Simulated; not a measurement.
# C4H6S at 2 levels of theory: results, times and hardware

C4H6S (SMILES C#CCSC) has 11 atoms, and is taken here as neutral and with spin multiplicity 1. A run at the r²SCAN-D4/def2-SVP level (104 basis functions) took 0.89 s, on 2 threads of an Intel Xeon 6975P-C (Granite Rapids). Every run below took under ten seconds.

Neighbour distances: C–S 1.81 to 1.84 Å, C–C 1.20 to 1.44 Å, C–H 1.05 to 1.09 Å. Single points, run with an electronic-structure code. Hardware for each run: 2 threads of an Intel Xeon 6975P-C (Granite Rapids).

| Method | Basis | Energy (hartree) | HOMO–LUMO gap (eV) | Wall time | Notes |
| --- | --- | --- | --- | --- | --- |
| r²SCAN-D4 | def2-SVP (104 functions) | −553.77920 | 5.08 | 0.89 s | no search from other starts |
| HF | STO-3G (35 functions) | −546.19926 | – | 0.14 s |  |

No ratio is drawn from the two times, since the runs differ in settings.

The r²SCAN-D4/def2-SVP run was launched with `dft run input.yaml --threads 2 --pin off --max-ram 5220MiB --events-out events.jsonl --progress --plain --runs-dir runs`.

Each time is the wall time of a single run on a shared host, where other jobs can slow it. The times of the program are those of a development build of December 2026. Unless noted, its times include a search for a lower state from other starts. Results belong to these settings; their convergence is not shown here.
